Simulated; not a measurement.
# What PBE and HSE06 cost for LiGa64O96

The system is a supercell of composition LiGa64O96 with a charge of −1 per cell. A run at the HSE06 level (161 atoms, 1×1×1 k mesh) needed 63 s, on one NVIDIA H100 GPU and 4 threads of an AMD EPYC 7R13 (Zen 3), building on an earlier run. Every run below took under five minutes.

Cell: 161 atoms, edges of 12.456, 12.333 and 11.754 Å, angles of 90°, 103.7° and 90°, 10.90 Å³ per atom. Single points with forces, run with an electronic-structure code. Settings: no spin polarisation. Each one ran with one NVIDIA H100 GPU and 4 threads of an AMD EPYC 7R13 (Zen 3).

| Method | Basis | k mesh | Gap (eV) | Largest force (eV/Å) | Wall time | Notes |
| --- | --- | --- | --- | --- | --- | --- |
| PBE | PAW (an earlier set), 420 eV | 2×2×2 shifted | 0.84 | 0.025 | 19 s | started from an earlier run; also populations and analysis of states |
| r²SCAN | PAW (an earlier set), 500 eV | 1×1×1 | 2.15 | 0.227 | 7.9 s |  |
| HSE06 | PAW (an earlier set), 420 eV | 1×1×1 | 2.30 | 0.286 | 63 s | started from an earlier run; also populations and analysis of states |

No ratio to PBE is drawn for r²SCAN or HSE06, since the runs differ in settings. At one k point in this cell, the results of HSE06 may be off.

Each time is the wall time of a single run on a shared host, where other jobs can slow it. Other jobs may have used the GPU too. The times of the program are those of a development build of December 2026. Gaps lie between the cell's highest filled and lowest empty level on the k mesh. Results belong to these settings; their convergence is not shown here.
